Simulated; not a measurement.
# The cost of calculations on CH2F3Te

CH2F3Te (SMILES FC(F)(F)[TeH2+]) has 7 atoms, and is taken here with a charge of +1 and with spin multiplicity 1. A run at the MP2/def2-TZVPP level (202 basis functions) finished in 9.9 s, on 1 thread of an Intel Xeon Platinum 8259CL (Cascade Lake).

Neighbour distances: C–Te 2.28 Å, C–F 1.30 Å, Te–H 1.67 Å. Single points, run with an electronic-structure code. Settings: core potential. Hardware for each run: 1 thread of an Intel Xeon Platinum 8259CL (Cascade Lake).
- PBE0 (def2-TZVPD, 234 functions; also forces): 16 s; energy −606.36644 hartree, HOMO–LUMO gap 7.13 eV
- MP2 (def2-TZVPP, 202 functions; 8 frozen orbitals): 9.9 s; energy −605.54284 hartree, correlation energy −1.36729 hartree
- CCSD(T) (def2-SVP, 92 functions; 8 frozen orbitals): 19 s; energy −604.59099 hartree, correlation energy −0.85622 hartree

No ratio to PBE0/def2-TZVPD is drawn for MP2/def2-TZVPP or CCSD(T)/def2-SVP, since the runs differ in settings.

Another geometry was used too. Neighbour distances: C–Te 2.29 Å, C–F 1.30 to 1.31 Å, Te–H 1.64 Å. Single point, run with an electronic-structure code. Settings: def2-SVP (92 functions); no search from other starts; core potential. r²SCAN-D4 took 2.7 s on 1 thread of an Intel Xeon Platinum 8259CL (Cascade Lake). Result: energy −606.21763 hartree, HOMO–LUMO gap 5.52 eV.

The MP2/def2-TZVPP run was launched with `dft run input.yaml --threads 1 --pin off --max-ram 2610MiB --events-out events.jsonl --progress --plain --runs-dir runs`.

Times are wall-clock times, each measured once on a host shared with other jobs, which makes it rough. The times of the program are those of a development build of December 2026. Unless noted, its times include a search for a lower state from other starts. Results belong to these settings; their convergence is not shown here.
